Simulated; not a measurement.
How long does PBE0 take for C3Si4?

C3Si4 has 7 atoms, and is taken here with a charge of +1 and with spin multiplicity 2. A run at the PBE0-D4/def2-TZVP level (241 basis functions) needed 27 s, on 4 threads of an Arm Neoverse V1. Every run below took under five minutes.

Neighbour distances: Si–Si 2.23 to 2.62 Å, Si–C 1.77 to 2.08 Å, C–C 1.31 to 1.35 Å. Single points, computed with an electronic-structure code. Settings: def2-TZVP (241 functions); unrestricted; no search from other starts. Each one ran with 4 threads of an Arm Neoverse V1.

Method   Energy (hartree)  Wall time  Notes
PBE-D4   −1271.19522       11 s       started from an earlier run
PBE0-D4  −1271.27316       27 s
ωB97M-V  −1271.77810       96 s       started from an earlier run

No ratio to PBE-D4 is drawn for PBE0-D4 or ωB97M-V, because of different settings or a start from an earlier run.

The PBE0-D4 run was launched with:
    dft run in.yaml --threads 4 --pin off --events-out ev --progress --plain --max-ram 4787MiB

Each time is the wall time of a single run on a shared host, where other jobs can slow it. The times of the program are those of a development build of December 2026. The results hold for the settings shown, and need not be converged.
